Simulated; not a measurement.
# How long does CCSD(T) take for C4H5BFN?

C4H5BFN (SMILES Bc1[nH]ccc1F) has 12 atoms, and is taken here as neutral and with spin multiplicity 1. A run at the CCSD(T)/def2-SVP level (123 basis functions) finished in 45 s, on 2 threads of an Intel Xeon at 2.5 GHz (Skylake/Cascade Lake). Every run below took under a minute.

Neighbour distances include: C–F 1.33 Å, C–N 1.35 to 1.40 Å, C–C 1.40 to 1.41 Å, B–C 1.51 Å. Single points, run with an electronic-structure code. Each one ran with 2 threads of an Intel Xeon at 2.5 GHz (Skylake/Cascade Lake).
- MP2 (def2-TZVPP, 287 functions; 7 frozen orbitals): 25 s; energy −334.23512 hartree, correlation energy −1.17909 hartree
- CCSD(T) (def2-SVP, 123 functions; 7 frozen orbitals): 45 s; energy −333.69865 hartree, correlation energy −1.02423 hartree

No ratio is drawn from the two times, since the runs differ in settings.

Another geometry was used too. Neighbour distances include: C–F 1.34 Å, C–N 1.34 to 1.38 Å, C–C 1.38 to 1.40 Å, B–C 1.51 Å. Single point, run with an electronic-structure code. Settings: def2-SVP (123 functions); no search from other starts. r²SCAN-D4 took 7.6 s on 2 threads of an Intel Xeon at 2.5 GHz (Skylake/Cascade Lake). Result: energy −334.42598 hartree, HOMO–LUMO gap 3.90 eV.

The CCSD(T)/def2-SVP run was launched with `dft run input.yaml --threads 2 --pin off --max-ram 5220MiB --events-out events.jsonl --progress --plain --runs-dir runs`.

Each time is the wall time of a single run on a shared host, where other jobs can slow it. The program was a development build of December 2026, and later builds may differ in speed. Unless noted, its times include a search for a lower state from other starts. Results belong to these settings; their convergence is not shown here.
